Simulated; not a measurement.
# What HF and r²SCAN cost for CH2KLiSSe

CH2KLiSSe has 7 atoms, and is taken here as neutral and with spin multiplicity 1. A run at the r²SCAN-D4/def2-SVP level (107 basis functions) took 2.8 s, on 2 threads of an Arm Neoverse V1. Every run below took under ten seconds.

Neighbour distances include: C–Se 1.80 Å, Li–Se 2.48 Å, K–S 3.02 Å, C–S 1.66 Å. Single points, run with an electronic-structure code. Hardware for each run: 2 threads of an Arm Neoverse V1.

| Method | Basis | Energy (hartree) | Wall time | Notes |
| --- | --- | --- | --- | --- |
| r²SCAN-D4 | def2-SVP (107 functions) | −3445.92656 | 2.8 s | no search from other starts |
| HF | STO-3G (52 functions) | −3405.78656 | 0.32 s |  |

No ratio is drawn from the two times, since the runs differ in settings.

The r²SCAN-D4/def2-SVP run was launched with `dft run input.yaml --threads 2 --pin off --max-ram 4350MiB --events-out events.jsonl --progress --plain --runs-dir runs`.

Times are wall-clock times, each measured once on a host shared with other jobs, which makes it rough. The times of the program are those of a development build of December 2026. Unless noted, its times include a search for a lower state from other starts. The results hold for the settings shown, and need not be converged.
